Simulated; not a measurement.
The cost of calculations on CH2GaOSn

CH2GaOSn (SMILES [CH2]1[Ga]2[O][Sn]12) has 6 atoms, and is taken here as neutral and with spin multiplicity 2. A run at the CCSD(T)/def2-SVP level (96 basis functions) took 36 s, on 2 threads of an Intel Xeon Platinum 8259CL (Cascade Lake).

Neighbour distances include: Ga–Sn 2.97 Å, Sn–O 2.01 Å, Sn–C 2.26 Å, Ga–O 1.87 Å. Single points, computed with an electronic-structure code. Settings: unrestricted; core potential. Each run used 2 threads of an Intel Xeon Platinum 8259CL (Cascade Lake).

Method   Basis                       Energy (hartree)  Correlation energy (hartree)  Dipole (D)  Wall time  Notes
PBE0     def2-TZVPD (205 functions)  −2253.36812       –                             2.37        15 s       also forces
MP2      def2-TZVPP (188 functions)  −2251.46613       −0.92284                      –           21 s       15 frozen orbitals
CCSD(T)  def2-SVP (96 functions)     −2250.79430       −0.65100                      –           36 s       15 frozen orbitals

No ratio to PBE0/def2-TZVPD is drawn for MP2/def2-TZVPP or CCSD(T)/def2-SVP, since the runs differ in settings.

The CCSD(T)/def2-SVP run was launched with:
    dft run input.yaml --threads 2 --pin off --max-ram 4350MiB --events-out events.jsonl --progress --plain --runs-dir runs

Each time is the wall time of a single run on a shared host, where other jobs can slow it. The program was a development build of December 2026, and later builds may differ in speed. Unless noted, its times include a search for a lower state from other starts. The results hold for the settings shown, and need not be converged.
